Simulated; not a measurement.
# What r²SCAN and CCSD(T) cost for C4H5FN2O

C4H5FN2O (SMILES FCOc1ncc[nH]1) has 13 atoms, and is taken here as neutral and with spin multiplicity 1. A run at the CCSD(T)/def2-SVP level (137 basis functions) took 29 s, on 4 threads of an Arm Neoverse V1.

Neighbour distances include: C–F 1.37 Å, C–O 1.35 to 1.40 Å, C–N 1.30 to 1.39 Å, C–C 1.37 Å. Single points, run with an electronic-structure code. Each one ran with 4 threads of an Arm Neoverse V1.

| Method | Basis | Energy (hartree) | Correlation energy (hartree) | HOMO–LUMO gap (eV) | Dipole (D) | Wall time | Notes |
| --- | --- | --- | --- | --- | --- | --- | --- |
| PBE0 | def2-SVPD (206 functions) | −439.22278 | – | 7.08 | 2.93 | 4.8 s | also forces |
| MP2 | def2-TZVPP (318 functions) | −439.25827 | −1.51518 | – | – | 7.2 s | 8 frozen orbitals |
| CCSD(T) | def2-SVP (137 functions) | −438.51906 | −1.28826 | – | – | 29 s | 8 frozen orbitals |

No ratio to PBE0/def2-SVPD is drawn for MP2/def2-TZVPP or CCSD(T)/def2-SVP, since the runs differ in settings.

Another geometry was used too. Neighbour distances include: C–F 1.37 Å, C–O 1.36 to 1.38 Å, C–N 1.30 to 1.38 Å, C–C 1.36 Å. Single point, run with an electronic-structure code. Settings: def2-SVP (137 functions); no search from other starts. r²SCAN-D4 took 1.8 s on 4 threads of an Arm Neoverse V1. Result: energy −439.43604 hartree.

The CCSD(T)/def2-SVP run was launched with `dft run input.yaml --threads 4 --pin off --max-ram 7830MiB --events-out events.jsonl --progress --plain --runs-dir runs`.

Times are wall-clock times, each measured once on a shared host, where other jobs can slow it. The times of the program are those of a development build of December 2026. Unless noted, its times include a search for a lower state from other starts. The results hold for the settings shown, and need not be converged.
